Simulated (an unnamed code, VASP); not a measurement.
# What r²SCAN cost for NaSrI3

The system is a crystal of composition NaSrI3. A relaxation of cell and atoms at the r²SCAN+rVV10 level (10 atoms, 6×6×4 k mesh) finished in 4.3 h in VASP, with 1 MPI rank on an AMD EPYC (Zen 5).

Starting cell: 10 atoms, space group P6_3/mmc, edges of 8.257, 8.257 and 7.969 Å, angles of 90°, 90° and 120°, 47.06 Å³ per atom. Relaxation of cell and atoms, computed with VASP 6.6.1. Settings: plane waves to 550 eV with PAW (I, Na_pv, Sr_sv); a 6×6×4 k mesh; no spin polarisation. r²SCAN+rVV10 took 4.3 h with 1 MPI rank on an AMD EPYC (Zen 5). Result: relaxed volume 48.39 Å³/atom, gap 2.80 eV.

The time of r²SCAN+rVV10 includes a first relaxation with PBE, which took 74 min.

Starting cell: 10 atoms, space group P6_3/mmc, edges of 8.246, 8.246 and 7.346 Å, angles of 90°, 90° and 120°, 43.26 Å³ per atom. Relaxation of cell and atoms, run with the unnamed code. Further output: fields on a grid. Settings: plane waves to 420 eV with PAW; a 6×6×6 k mesh; no spin polarisation; PBEsol. Result: relaxed volume 47.06 Å³/atom, gap 2.23 eV.

Each step of the r²SCAN+rVV10 run was launched with `mpirun -np 1 vasp_std > vasp.out`.

Times are wall-clock times, each measured once on a shared host, where other jobs can slow it. Gaps are read on the k mesh, which can miss the band edges. Results belong to these settings; their convergence is not shown here.
